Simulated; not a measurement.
# Timings for CH3ClMoOS: PBE0 and PBE0-DH

CH3ClMoOS has 8 atoms, and is taken here with a charge of +1 and with spin multiplicity 2. A run at the PBE0-DH/x2c-TZVPPall level (267 basis functions) needed 35 s, on 4 threads of an Intel Xeon 6975P-C (Granite Rapids). Every run below took under a minute.

Neighbour distances include: Mo–Cl 2.26 Å, Mo–S 2.10 Å, Mo–O 1.66 Å, Mo–C 2.08 Å. Single point, computed with an electronic-structure code. Settings: def2-TZVPD (236 functions); unrestricted; core potential. PBE0 took 32 s on 2 threads of an Arm Neoverse V2. Result: energy −1041.16303 hartree.

Another geometry was used too. Neighbour distances include: Mo–Cl 2.43 Å, Mo–S 1.96 Å, Mo–O 1.46 Å, Mo–C 2.24 Å. The geometry need not be a minimum. Single point, computed with an electronic-structure code. Settings: x2c-TZVPPall (267 functions); unrestricted. PBE0-DH (26 frozen orbitals) took 35 s on 4 threads of an Intel Xeon 6975P-C (Granite Rapids). Result: energy −5023.40652 hartree.

The PBE0-DH/x2c-TZVPPall run was launched with `dft run in.yaml --threads 4 --pin off --events-out ev --progress --plain --max-ram 10444MiB`.

Each time is the wall time of a single run on a host shared with other jobs, which makes it rough. The times of the program are those of a development build of December 2026. Unless noted, its times include a search for a lower state from other starts. The results hold for the settings shown, and need not be converged.
